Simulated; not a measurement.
# Timings for C2H8FGeNO: PBE, CCSD(T) and more

C2H8FGeNO (SMILES C[O][Ge]([CH3])([NH2])[F]) has 14 atoms, and is taken here as neutral and with spin multiplicity 1. A run at the CCSD(T)/def2-TZVPP level (315 basis functions) finished in 6.0 s, on one NVIDIA H100 GPU and 2 threads of an AMD EPYC 7R13 (Zen 3).

Neighbour distances include: Ge–F 1.75 Å, Ge–O 1.76 Å, Ge–N 1.81 Å, Ge–C 1.93 Å. Single points, computed with an electronic-structure code. Each one ran with one NVIDIA H100 GPU and 2 threads of an AMD EPYC 7R13 (Zen 3).

| Method | Basis | Energy (hartree) | Correlation energy (hartree) | HOMO–LUMO gap (eV) | Dipole (D) | Wall time | Notes |
| --- | --- | --- | --- | --- | --- | --- | --- |
| PBE-D4 | def2-TZVPP (315 functions) | −2387.41115 | – | 5.81 | 1.39 | 2.5 s | also forces |
| r²SCAN-D4 | def2-TZVPP (315 functions) | −2387.91190 | – | 6.75 | 1.42 | 3.9 s | also forces |
| PBE0-D4 | def2-TZVPP (315 functions) | −2387.48220 | – | 8.28 | – | 3.8 s |  |
| ωB97M-V | def2-TZVPP (315 functions) | −2387.84417 | – | 12.20 | 1.42 | 4.4 s | also forces |
| ωB97X-V | def2-TZVPP (315 functions) | −2387.78859 | – | 12.70 | – | 3.0 s |  |
| B2PLYP | def2-TZVPP (315 functions) | −2387.48945 | – | – | – | 3.0 s | 14 frozen orbitals |
| MP2 | def2-QZVPP (614 functions) | −2386.45125 | −1.65265 | – | – | 4.5 s | 14 frozen orbitals |
| CCSD(T) | def2-TZVPP (315 functions) | −2386.12808 | −1.38656 | – | – | 6.0 s | 14 frozen orbitals |

No ratio to PBE-D4/def2-TZVPP is drawn for the higher levels, because of different settings or a GPU on a shared host.

The CCSD(T)/def2-TZVPP run was launched with `dft run in.yaml --threads 2 --pin off --events-out ev --progress --plain --max-ram 22528MiB --backend cuda --devices 0, --max-vram 18GiB`.

Each time is the wall time of a single run on a shared host, where other jobs can slow it. Other jobs may have used the GPU too. The program was a development build of December 2026, and later builds may differ in speed. Unless noted, its times include a search for a lower state from other starts. The results hold for the settings shown, and need not be converged.
